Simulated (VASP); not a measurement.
# Timings for Sr5CaAl2O8F2: PBE and r²SCAN

The system is a crystal of composition Sr5CaAl2O8F2. A run at the r²SCAN level (18 atoms, 4×4×4 k mesh) needed 22 min in VASP, with 1 MPI rank on an Intel Xeon 6975P-C (Granite Rapids).

Cell: 18 atoms, space group Fmm2, edges of 7.352, 6.773 and 7.390 Å, angles of 62.4°, 54.7° and 62.9°, 14.28 Å³ per atom. Single points with forces, stress and field gradients, run with VASP 6.6.1. Settings: a 4×4×4 k mesh; no spin polarisation.
- PBE (plane waves to 520 eV with PAW (Al, Ca_sv, F, O, Sr_sv)): 13 min with 1 MPI rank on an AMD EPYC 7R13 (Zen 3); gap 4.10 eV, pressure −0.3 GPa, largest force 0.084 eV/Å
- r²SCAN (plane waves to 580 eV with PAW (Al, Ca_sv, F, O, Sr_sv)): 22 min with 1 MPI rank on an Intel Xeon 6975P-C (Granite Rapids); gap 4.85 eV, pressure −3.6 GPa, largest force 0.337 eV/Å

No ratio is drawn from the two times, since the runs differ in hardware and settings. The time of r²SCAN includes a first step with PBE, which took 5.6 min. A busy host probably lengthened the run of PBE.

Each step of the r²SCAN run was launched with `mpirun -np 1 vasp_std > vasp.out`.

Each time is the wall time of a single run on a shared host, where other jobs can slow it. Gaps are read on the k mesh, which can miss the band edges. The results hold for the settings shown, and need not be converged.
